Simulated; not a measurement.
What r²SCAN and CCSD(T) cost for GaBH3SCl

GaBH3SCl has 7 atoms, and is taken here as neutral and with spin multiplicity 1. A run at the CCSD(T)/def2-SVP level (97 basis functions) took 2.7 s, on 2 threads of an Intel Xeon 6975P-C (Granite Rapids).

Neighbour distances include: Ga–Cl 2.53 Å, Ga–S 2.70 Å, B–Cl 2.02 Å, B–S 1.94 Å. Single points, computed with an electronic-structure code. Hardware for each run: 2 threads of an Intel Xeon 6975P-C (Granite Rapids).

Method   Basis                       Energy (hartree)  Correlation energy (hartree)  Wall time  Notes
MP2      def2-TZVPP (205 functions)  −2807.51232       −0.69605                      2.7 s      20 frozen orbitals
CCSD(T)  def2-SVP (97 functions)     −2806.86538       −0.61756                      2.7 s      20 frozen orbitals

No cost ratio is given, since the runs differ in settings.

Another geometry was used too. Neighbour distances include: Ga–Cl 2.42 Å, Ga–S 2.74 Å, B–Cl 1.90 Å, B–S 1.94 Å. Single point, computed with an electronic-structure code. Settings: def2-SVP (97 functions); no search from other starts. r²SCAN-D4 took 0.88 s on 2 threads of an Intel Xeon 6975P-C (Granite Rapids). Result: energy −2809.36093 hartree.

The CCSD(T)/def2-SVP run was launched with:
    dft run input.yaml --threads 2 --pin off --max-ram 4350MiB --events-out events.jsonl --progress --plain --runs-dir runs

Each time is the wall time of a single run on a shared host, where other jobs can slow it. The program was a development build of December 2026, and later builds may differ in speed. Unless noted, its times include a search for a lower state from other starts. Results belong to these settings; their convergence is not shown here.
